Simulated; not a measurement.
Timings for TaN: PBE, CCSD(T) and more

TaN has 2 atoms, and is taken here with a charge of +1 and with spin multiplicity 4, which need not be its ground state. A run at the CCSD(T)/def2-QZVPP level (138 basis functions) needed 14 s, on one NVIDIA H100 GPU and 2 threads of an AMD EPYC 7R13 (Zen 3).

Neighbour distances: Ta–N 1.65 Å. Single points, run with an electronic-structure code. Settings: core potential.

Method          Basis                       Energy (hartree)  Correlation energy (hartree)  Wall time  Hardware                                            Notes
BLYP            def2-SVP (46 functions)     −111.22936        –                             11 s       1 thread, Arm Neoverse V1                           unrestricted
PBE             def2-SVP (46 functions)     −111.21666        –                             9.5 s      1 thread, Arm Neoverse V1                           unrestricted
r²SCAN          def2-SVP (46 functions)     −111.24740        –                             12 s       1 thread, Arm Neoverse V1                           unrestricted; also forces
HF              def2-SVP (46 functions)     −110.38876        –                             1.5 s      1 thread, Arm Neoverse V1                           unrestricted
B3LYP           def2-SVP (46 functions)     −111.26169        –                             2.2 s      1 thread, Arm Neoverse V1                           unrestricted
PBE0            def2-SVP (46 functions)     −111.17017        –                             2.6 s      1 thread, Arm Neoverse V1                           unrestricted; also forces
r²SCANh         def2-SVP (46 functions)     −111.22259        –                             4.8 s      1 thread, Arm Neoverse V1                           unrestricted
B2PLYP          def2-SVP (46 functions)     −111.01160        –                             5.5 s      1 thread, Arm Neoverse V1                           5 frozen orbitals; unrestricted
MP2             def2-SVP (46 functions)     −110.61315        −0.22439                      1.9 s      1 thread, Arm Neoverse V1                           5 frozen orbitals; unrestricted
RPA@PBE         def2-SVP (46 functions)     −110.72907        −0.36417                      12 s       1 thread, Arm Neoverse V1                           5 frozen orbitals; unrestricted
SC-NEVPT2(3,9)  def2-SVP (46 functions)     −110.61522        –                             11 s       1 thread, Arm Neoverse V1                           frozen core; restricted open-shell
CCSD(T)         def2-SVP (46 functions)     −110.62724        −0.23848                      12 s       1 thread, Arm Neoverse V1                           5 frozen orbitals; unrestricted; also forces
CCSD(T)         def2-QZVPP (138 functions)  −110.77430        −0.29710                      14 s       1 × NVIDIA H100 + 2 threads, AMD EPYC 7R13 (Zen 3)  5 frozen orbitals; unrestricted
CCSDT           def2-SVP (46 functions)     −110.62514        −0.24364                      33 s       1 thread, Arm Neoverse V1                           5 frozen orbitals; restricted open-shell
CCSDT(Q)        def2-SVP (46 functions)     −110.62885        −0.24009                      34 s       1 thread, Arm Neoverse V1                           5 frozen orbitals; unrestricted

No ratio to PBE/def2-SVP is drawn for the higher levels, because of different hardware or settings or searches for a lower state. CCSDT(Q)/def2-SVP lies 1.61 millihartree below CCSD(T)/def2-SVP.

The CCSD(T)/def2-QZVPP run was launched with:
    dft run in.yaml --threads 2 --pin off --events-out ev --progress --plain --max-ram 24576MiB --backend cuda --devices 0, --max-vram 18GiB

Each time is the wall time of a single run on a host shared with other jobs, which makes it rough. Other jobs may have used the GPU too. The times of the program are those of a development build of December 2026. Unless noted, its times include a search for a lower state from other starts. Results belong to these settings; their convergence is not shown here.
